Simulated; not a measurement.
# How long does r²SCAN take for C2CaN?

C2CaN has 4 atoms, and is taken here as neutral and with spin multiplicity 2. A run at the r²SCAN-D4/def2-SVP level (66 basis functions) needed 2.5 s, on 2 threads of an Arm Neoverse V1. Every run below took under ten seconds.

Neighbour distances: Ca–N 2.98 Å, Ca–C 2.33 Å, C–N 1.34 Å, C–C 1.45 Å. Single points, computed with an electronic-structure code. Settings: unrestricted. Hardware for each run: 2 threads of an Arm Neoverse V1.

| Method | Basis | Energy (hartree) | Wall time | Notes |
| --- | --- | --- | --- | --- |
| r²SCAN-D4 | def2-SVP (66 functions) | −808.07254 | 2.5 s | no search from other starts |
| HF | STO-3G (28 functions) | −798.31267 | 0.46 s |  |

No cost ratio is given, since the runs differ in settings.

The r²SCAN-D4/def2-SVP run was launched with `dft run input.yaml --threads 2 --pin off --max-ram 4350MiB --events-out events.jsonl --progress --plain --runs-dir runs`.

Times are wall-clock times, each measured once on a host shared with other jobs, which makes it rough. The program was a development build of December 2026, and later builds may differ in speed. Unless noted, its times include a search for a lower state from other starts. The results hold for the settings shown, and need not be converged.
